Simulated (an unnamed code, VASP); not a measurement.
# What r²SCAN cost for Au2CdS2

The system is a crystal of composition Au2CdS2. A relaxation of cell and atoms at the r²SCAN+rVV10 level (5 atoms, 12×12×4 k mesh) took 72 s in the unnamed code, on 2 threads of an Arm Neoverse V2.

Starting cell: 5 atoms, space group P-3m1, edges of 3.723, 3.723 and 7.875 Å, angles of 90°, 90° and 120°, 18.90 Å³ per atom. Relaxation of cell and atoms, computed with the unnamed code. Settings: plane waves to 500 eV with PAW; a 12×12×4 k mesh; no spin polarisation. r²SCAN+rVV10 took 72 s on 2 threads of an Arm Neoverse V2. Result: relaxed volume 19.29 Å³/atom, no gap.

Another cell: 10 atoms, space group P1, edges of 8.563, 3.850 and 7.306 Å, angles of 87.5°, 93.6° and 122.6°, 20.25 Å³ per atom. Single point with forces, stress and fields on a grid, computed with VASP 6.6.1. Settings: plane waves to 500 eV with PAW (Au, Cd, S); a 6×6×2 k mesh; no spin polarisation; PBEsol. Result: no gap, pressure 0.1 GPa, largest force 0.069 eV/Å.

The r²SCAN+rVV10 run was launched with `dft run input.yaml --threads 2 --pin off --max-ram 2211MiB --backend cpu --events-out ev --progress --plain --runs-dir out`.

Times are wall-clock times, each measured once on a shared host, where other jobs can slow it. The times of the unnamed code are those of a development build of December 2026. The results hold for the settings shown, and need not be converged.
